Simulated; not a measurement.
# The cost of calculations on GePNH2O

GePNH2O (SMILES [H]N=P[H].[O+]#[Ge-]) has 6 atoms, and is taken here as neutral and with spin multiplicity 1. A run at the r²SCAN-D4/def2-SVP level (88 basis functions) needed 1.3 s, on 2 threads of an Arm Neoverse V2. Every run below took under ten seconds.

Neighbour distances: Ge–O 1.60 Å, P–N 1.57 Å, P–H 1.42 Å, N–H 1.02 Å. No bond of normal length joins GeO and PNH2, which come within 2.05 Å. Single points, computed with an electronic-structure code. Each run used 2 threads of an Arm Neoverse V2.

| Method | Basis | Energy (hartree) | Wall time | Notes |
| --- | --- | --- | --- | --- |
| r²SCAN-D4 | def2-SVP (88 functions) | −2548.93288 | 1.3 s | no search from other starts |
| HF | STO-3G (39 functions) | −2517.30093 | 0.16 s |  |

No ratio is drawn from the two times, since the runs differ in settings.

The r²SCAN-D4/def2-SVP run was launched with `dft run input.yaml --threads 2 --pin off --max-ram 4350MiB --events-out events.jsonl --progress --plain --runs-dir runs`.

Each time is the wall time of a single run on a shared host, where other jobs can slow it. The times of the program are those of a development build of December 2026. Unless noted, its times include a search for a lower state from other starts. The results hold for the settings shown, and need not be converged.
